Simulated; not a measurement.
# Timings for C4B2: PBE, PBE0 and more

C4B2 has 6 atoms, and is taken here as neutral and with spin multiplicity 3, which need not be its ground state. A run at the PBE0-D4/def2-TZVP level (186 basis functions) took 9.0 s, on 4 threads of an Arm Neoverse V2. Every run below took under a minute.

Neighbour distances: C–C 1.24 to 1.29 Å, B–C 1.38 to 1.56 Å. Single points, computed with an electronic-structure code. Settings: def2-TZVP (186 functions); unrestricted; no search from other starts. Hardware for each run: 4 threads of an Arm Neoverse V2.

| Method | Energy (hartree) | Wall time | Notes |
| --- | --- | --- | --- |
| PBE-D4 | −201.56532 | 4.2 s | started from an earlier run |
| r²SCAN-D4 | −201.71495 | 10 s | started from an earlier run |
| PBE0-D4 | −201.56489 | 9.0 s |  |

No ratio to PBE-D4 is drawn for r²SCAN-D4 or PBE0-D4, because of different settings or a start from an earlier run.

The PBE0-D4 run was launched with `dft run in.yaml --threads 4 --pin off --events-out ev --progress --plain --max-ram 3916MiB`.

Times are wall-clock times, each measured once on a shared host, where other jobs can slow it. The times of the program are those of a development build of December 2026. Results belong to these settings; their convergence is not shown here.
